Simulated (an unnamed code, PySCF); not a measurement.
What PBE and RPA@PBE cost for C3H8Cl3NSi

C3H8Cl3NSi has 16 atoms, and is taken here as neutral and with spin multiplicity 1. A run at the RPA@PBE/def2-TZVP level (320 basis functions) needed 14 s in the unnamed code, on 4 threads of an Arm Neoverse V2, building on an earlier run.

Neighbour distances include: Si–Cl 2.07 to 2.08 Å, Si–N 1.72 Å, C–N 1.46 to 1.47 Å, C–C 1.53 Å. Single points, computed with the unnamed code. Settings: no search from other starts. Each run used 4 threads of an Arm Neoverse V2.

Method        Basis                      Energy (hartree)  Correlation energy (hartree)  HOMO–LUMO gap (eV)  Dipole (D)  Wall time  Notes
PBE-D4        def2-TZVP (320 functions)  −1843.35444       –                             4.70                2.57        6.0 s      started from an earlier run; also forces
revPBE-D4     def2-TZVP (320 functions)  −1843.95944       –                             4.76                –           4.7 s      started from an earlier run
r²SCAN-D4     def2-TZVP (320 functions)  −1844.06917       –                             5.34                –           11 s       started from an earlier run
HF            STO-3G (64 functions)      −1820.16154       –                             14.87               –           0.30 s
CAM-B3LYP-D4  def2-TZVP (320 functions)  −1844.25178       –                             9.57                –           11 s       started from an earlier run
PBE0-D4       def2-TZVP (320 functions)  −1843.51572       –                             7.06                –           10 s       started from an earlier run
r²SCANh-D4    def2-TZVP (320 functions)  −1844.05693       –                             6.19                –           15 s       started from an earlier run
MP2           def2-TZVP (320 functions)  −1841.82506       −1.38679                      –                   –           11 s       24 frozen orbitals; started from an earlier run
RPA@PBE       def2-TZVP (320 functions)  −1842.62087       −2.27467                      –                   –           14 s       24 frozen orbitals; started from an earlier run

No ratio to PBE-D4/def2-TZVP is drawn for the higher levels, since the runs differ in settings.

Another geometry was used too. Neighbour distances include: Si–Cl 2.05 to 2.06 Å, Si–N 1.70 Å, C–N 1.45 to 1.46 Å, C–C 1.52 Å. NMR calculations, run with PySCF 2.14.0 (with in-house routines). Settings: pcSseg-1 (204 functions); density fitting. Each one ran with 1 thread of an AMD EPYC.

Method  Mean C shielding (ppm)  Mean H shielding (ppm)  HOMO–LUMO gap (eV)  Notes
KT2     150.1                   28.97                   4.93
PBE0    152.9                   29.15                   7.40                also field gradients and fields on a grid

No cost ratio is given, since the runs differ in settings.

The RPA@PBE/def2-TZVP run was launched with:
    dft run in.yaml --threads 4 --pin off --events-out ev --progress --plain --max-ram 4787MiB

Times are wall-clock times, each measured once on a host shared with other jobs, which makes it rough. The times of the unnamed code are those of a development build of December 2026. The results hold for the settings shown, and need not be converged.
